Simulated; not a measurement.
# How long does RPA@PBE take for C10H14F2MnO4?

C10H14F2MnO4 has 31 atoms, and is taken here as neutral and with spin multiplicity 2. A run at the RPA@PBE/def2-SVP level (325 basis functions) needed 13 s, on one NVIDIA H100 GPU and 2 threads of an AMD EPYC 7R13 (Zen 3), building on an earlier run.

Neighbour distances include: Mn–F 1.76 Å, Mn–O 1.91 to 1.94 Å, C–O 1.28 Å, C–C 1.41 to 1.51 Å. Single points, computed with an electronic-structure code. Settings: unrestricted; no search from other starts; started from an earlier run. Each run used one NVIDIA H100 GPU and 2 threads of an AMD EPYC 7R13 (Zen 3).

| Method | Basis | Energy (hartree) | Correlation energy (hartree) | Wall time | Notes |
| --- | --- | --- | --- | --- | --- |
| PBE-D4 | def2-TZVP (625 functions) | −2040.40244 | – | 14 s | density fitting |
| revPBE-D4 | def2-TZVP (625 functions) | −2041.32465 | – | 21 s | density fitting |
| r²SCAN-D4 | def2-TZVP (625 functions) | −2041.14565 | – | 15 s | density fitting |
| HF | def2-TZVP (625 functions) | −2035.27925 | – | 16 s | density fitting |
| PBE0-D4 | def2-TZVP (625 functions) | −2040.38125 | – | 16 s | density fitting |
| r²SCAN0-D4 | def2-TZVP (625 functions) | −2040.93458 | – | 28 s | density fitting |
| MP2 | def2-SVP (325 functions) | −2036.90162 | −2.82824 | 8.5 s | 21 frozen orbitals |
| RPA@PBE | def2-SVP (325 functions) | −2038.26945 | −4.49234 | 13 s | 21 frozen orbitals |

No ratio to PBE-D4/def2-TZVP is drawn for the higher levels, because of different settings or a start from an earlier run. ⟨S²⟩ of the unrestricted determinant reaches 1.79, against 0.75 for a pure spin state.

The RPA@PBE/def2-SVP run was launched with `dft run in.yaml --threads 2 --pin off --events-out ev --progress --plain --max-ram 32768MiB --backend cuda --devices 0, --max-vram 18GiB`.

Times are wall-clock times, each measured once on a shared host, where other jobs can slow it. Other jobs may have used the GPU too. The program was a development build of December 2026, and later builds may differ in speed. Results belong to these settings; their convergence is not shown here.
